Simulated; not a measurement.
# Si3NH8Cl at 3 levels of theory: results, times and hardware

Si3NH8Cl (SMILES N[SiH]([SiH3])[SiH2]Cl) has 13 atoms, and is taken here as neutral and with spin multiplicity 1. A run at the CCSD(T)/def2-SVP level (126 basis functions) needed 7.8 s, on 2 threads of an Intel Xeon 6975P-C (Granite Rapids). Every run below took under ten seconds.

Neighbour distances include: Si–Cl 2.10 Å, Si–Si 2.35 to 2.36 Å, Si–N 1.75 Å, Si–H 1.49 to 1.50 Å. Single points, run with an electronic-structure code. Each run used 2 threads of an Intel Xeon 6975P-C (Granite Rapids).
- MP2 (def2-TZVPP, 311 functions; 21 frozen orbitals): 7.5 s; energy −1386.32590 hartree, correlation energy −0.77850 hartree
- CCSD(T) (def2-SVP, 126 functions; 21 frozen orbitals): 7.8 s; energy −1385.70527 hartree, correlation energy −0.69738 hartree

No cost ratio is given, since the runs differ in settings.

Another geometry was used too. Neighbour distances include: Si–Cl 2.04 Å, Si–Si 2.32 to 2.33 Å, Si–N 1.73 Å, Si–H 1.47 to 1.48 Å. Single point, computed with an electronic-structure code. Settings: def2-SVP (126 functions); no search from other starts. r²SCAN-D4 took 2.4 s on 2 threads of an Intel Xeon 6975P-C (Granite Rapids). Result: energy −1387.69654 hartree, HOMO–LUMO gap 4.80 eV.

The CCSD(T)/def2-SVP run was launched with `dft run input.yaml --threads 2 --pin off --max-ram 5220MiB --events-out events.jsonl --progress --plain --runs-dir runs`.

Times are wall-clock times, each measured once on a host shared with other jobs, which makes it rough. The program was a development build of December 2026, and later builds may differ in speed. Unless noted, its times include a search for a lower state from other starts. Results belong to these settings; their convergence is not shown here.
